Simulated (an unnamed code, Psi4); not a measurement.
What CCSD(T) cost for AuPF4

AuPF4 (SMILES [F][Au-][P+](F)(F)F) has 6 atoms, and is taken here as neutral and with spin multiplicity 1. A run at the CCSD(T)/def2-TZVPP level (222 basis functions) needed 9.5 min in the unnamed code, on 4 threads of an Arm Neoverse N1.

Neighbour distances: Au–P 2.13 Å, Au–F 1.93 Å, P–F 1.54 Å. Single points, computed with the unnamed code. Settings: core potential. Each run used 4 threads of an Arm Neoverse N1.

Method      Basis                       Energy (hartree)  Correlation energy (hartree)  HOMO–LUMO gap (eV)  Dipole (D)  Wall time  Notes
LDA         def2-TZVPP (222 functions)  −872.87908        –                             5.24                –           1.8 s
revPBE-D4   def2-TZVPP (222 functions)  −876.71766        –                             5.25                –           2.9 s
B97M-V      def2-TZVPP (222 functions)  −876.57434        –                             5.65                –           14 s
r²SCAN-D4   def2-TZVPP (222 functions)  −876.70778        –                             5.78                4.37        8.0 s      also forces
HSE06-D4    def2-TZVPP (222 functions)  −876.29227        –                             6.68                –           5.5 s
PBE0-D4     def2-TZVPP (222 functions)  −876.31504        –                             7.45                –           4.6 s
r²SCANh-D4  def2-TZVPP (222 functions)  −876.65543        –                             6.68                –           8.5 s
B2PLYP      def2-TZVPP (222 functions)  −876.35780        –                             –                   –           9.0 s      9 frozen orbitals
MP2         def2-QZVPP (386 functions)  −875.64402        −1.98672                      –                   –           25 s       9 frozen orbitals
RPA@PBE     def2-TZVPP (222 functions)  −876.04665        −2.52744                      –                   –           9.0 s      9 frozen orbitals
CCSD(T)     def2-TZVPP (222 functions)  −875.42492        −1.80084                      –                   –           9.5 min    9 frozen orbitals

On like hardware and at like settings, B2PLYP/def2-TZVPP took about 5.0 times as long as LDA/def2-TZVPP, RPA@PBE/def2-TZVPP about 5.0 times and CCSD(T)/def2-TZVPP about 320 times. No ratio to LDA/def2-TZVPP is drawn for r²SCAN-D4/def2-TZVPP or MP2/def2-QZVPP, since the runs differ in settings.

Neighbour distances: Au–P 2.13 Å, Au–F 1.93 Å, P–F 1.54 Å. Single points, computed with Psi4 1.11. Settings: density fitting; core potential.

Method     Basis                       Energy (hartree)  Correlation energy (hartree)  HOMO–LUMO gap (eV)  Dipole (D)  Notes
PBE-D4     def2-TZVPP (222 functions)  −876.34734        –                             5.24                4.16
r²SCAN-D4  def2-TZVPP (222 functions)  −876.70785        –                             5.78                4.37
ωB97M-V    def2-TZVPP (222 functions)  −876.62928        –                             11.48               4.57
MP2        def2-QZVPP (386 functions)  −875.64335        −1.98635                      –                   –           9 frozen orbitals; density fitting for correlation

No ratio to PBE-D4/def2-TZVPP is drawn for r²SCAN-D4/def2-TZVPP, ωB97M-V/def2-TZVPP or MP2/def2-QZVPP, since the runs differ in hardware or settings.

The CCSD(T)/def2-TZVPP run was launched with:
    dft run in.yaml --threads 4 --pin off --events-out ev --progress --plain --max-ram 10444MiB

Each time is the wall time of a single run on a host shared with other jobs, which makes it rough. The unnamed code was a development build of December 2026, and later builds may differ in speed. Unless noted, its times include a search for a lower state from other starts. Results belong to these settings; their convergence is not shown here.
